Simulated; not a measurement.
# The cost of calculations on CH3AlBFO

CH3AlBFO (SMILES B=[CH][Al]([OH])[F]) has 8 atoms, and is taken here as neutral and with spin multiplicity 1. A run at the r²SCAN-D4/def2-SVP level (89 basis functions) finished in 2.3 s, on 1 thread of an Intel Xeon Platinum 8259CL (Cascade Lake). Every run below took under ten seconds.

Neighbour distances include: Al–F 1.66 Å, Al–O 1.64 Å, Al–C 1.97 Å, B–C 1.37 Å. Single points, run with an electronic-structure code. Hardware for each run: 1 thread of an Intel Xeon Platinum 8259CL (Cascade Lake).

| Method | Basis | Energy (hartree) | HOMO–LUMO gap (eV) | Wall time | Notes |
| --- | --- | --- | --- | --- | --- |
| r²SCAN-D4 | def2-SVP (89 functions) | −481.93117 | 4.61 | 2.3 s | no search from other starts |
| HF | STO-3G (32 functions) | −474.39269 | – | 0.28 s |  |

No ratio is drawn from the two times, since the runs differ in settings.

The r²SCAN-D4/def2-SVP run was launched with `dft run input.yaml --threads 1 --pin off --max-ram 2610MiB --events-out events.jsonl --progress --plain --runs-dir runs`.

Times are wall-clock times, each measured once on a host shared with other jobs, which makes it rough. The times of the program are those of a development build of December 2026. Unless noted, its times include a search for a lower state from other starts. Results belong to these settings; their convergence is not shown here.
